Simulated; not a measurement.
# Cu2F at 11 levels of theory: results, times and hardware

Cu2F has 3 atoms, and is taken here with a charge of +1 and with spin multiplicity 3, which need not be its ground state. A run at the CCSD(T)/def2-TZVPP level (159 basis functions) took 50 s, on 4 threads of an Arm Neoverse N1, building on an earlier run. Every run below took under five minutes.

Neighbour distances: Cu–F 1.88 Å. Single points, run with an electronic-structure code. Settings: unrestricted; no search from other starts. Hardware for each run: 4 threads of an Arm Neoverse N1.

| Method | Basis | Energy (hartree) | Correlation energy (hartree) | Wall time | Notes |
| --- | --- | --- | --- | --- | --- |
| PBE-D4 | def2-TZVP (121 functions) | −3380.03839 | – | 3.5 s | started from an earlier run |
| revPBE-D4 | def2-TZVP (121 functions) | −3380.39357 | – | 3.5 s | started from an earlier run |
| r²SCAN-D4 | def2-TZVP (121 functions) | −3380.54599 | – | 18 s | started from an earlier run |
| HF | STO-3G (41 functions) | −3338.85380 | – | 82 s |  |
| B3LYP-D4 | def2-TZVP (121 functions) | −3380.71009 | – | 6.0 s | started from an earlier run |
| BHLYP-D4 | def2-TZVP (121 functions) | −3380.49160 | – | 11 s | started from an earlier run |
| ωB97M-V | def2-TZVP (121 functions) | −3380.40613 | – | 20 s | started from an earlier run |
| B2PLYP | def2-TZVP (121 functions) | −3379.95406 | – | 9.5 s | 19 frozen orbitals; started from an earlier run |
| MP2 | def2-TZVP (121 functions) | −3378.12783 | −0.95128 | 3.1 s | 19 frozen orbitals; started from an earlier run |
| RPA@PBE | def2-TZVP (121 functions) | −3378.37615 | −1.45106 | 5.5 s | 19 frozen orbitals; started from an earlier run |
| CCSD(T) | def2-TZVPP (159 functions) | −3378.22396 | −1.04241 | 50 s | 19 frozen orbitals; started from an earlier run |

No ratio to PBE-D4/def2-TZVP is drawn for the higher levels, because of different settings or a start from an earlier run. ⟨S²⟩ of the unrestricted determinant reaches 4.01, against 2.00 for a pure spin state.

The CCSD(T)/def2-TZVPP run was launched with `dft run in.yaml --threads 4 --pin off --events-out ev --progress --plain --max-ram 3916MiB`.

Each time is the wall time of a single run on a shared host, where other jobs can slow it. The times of the program are those of a development build of December 2026. Results belong to these settings; their convergence is not shown here.
